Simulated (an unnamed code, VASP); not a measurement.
# What HSE06 cost for Ti4Sn4O16

The system is an interface cell of composition Ti4Sn4O16. A run at the HSE06 level (24 atoms, 4×4×2 k mesh) needed 52 s in the unnamed code, on 8 threads of an Intel Xeon 6975P-C (Granite Rapids).

Cell: 24 atoms, edges of 4.641, 4.641 and 12.527 Å, angles of 90°. Single points with fields on a grid, computed with the unnamed code. Settings: no spin polarisation. Hardware for each run: 8 threads of an Intel Xeon 6975P-C (Granite Rapids).

| Method | Basis | k mesh | Gap (eV) | Largest force (eV/Å) | Wall time | Notes |
| --- | --- | --- | --- | --- | --- | --- |
| r²SCAN | PAW (an earlier set), 500 eV | 6×6×2 | 2.39 | 0.191 | 13 s | also forces |
| HSE06 | PAW (an earlier set), 420 eV | 4×4×2 | 3.51 | – | 52 s |  |

No cost ratio is given, since the runs differ in settings.

The cell is the same as above. Single point with forces and stress, computed with VASP 6.6.1. Settings: plane waves to 520 eV with PAW (O, Sn_d, Ti_sv); a 6×6×2 k mesh; no spin polarisation; PBE. Result: gap 1.89 eV, largest force 0.032 eV/Å.

The HSE06 run was launched with `dft run input.yaml --threads 8 --pin off --max-ram 22528MiB --backend cpu --events-out ev --progress --plain --runs-dir out`.

Each time is the wall time of a single run on a shared host, where other jobs can slow it. The times of the unnamed code are those of a development build of December 2026. Gaps lie between the cell's highest filled and lowest empty level on the k mesh. The results hold for the settings shown, and need not be converged.
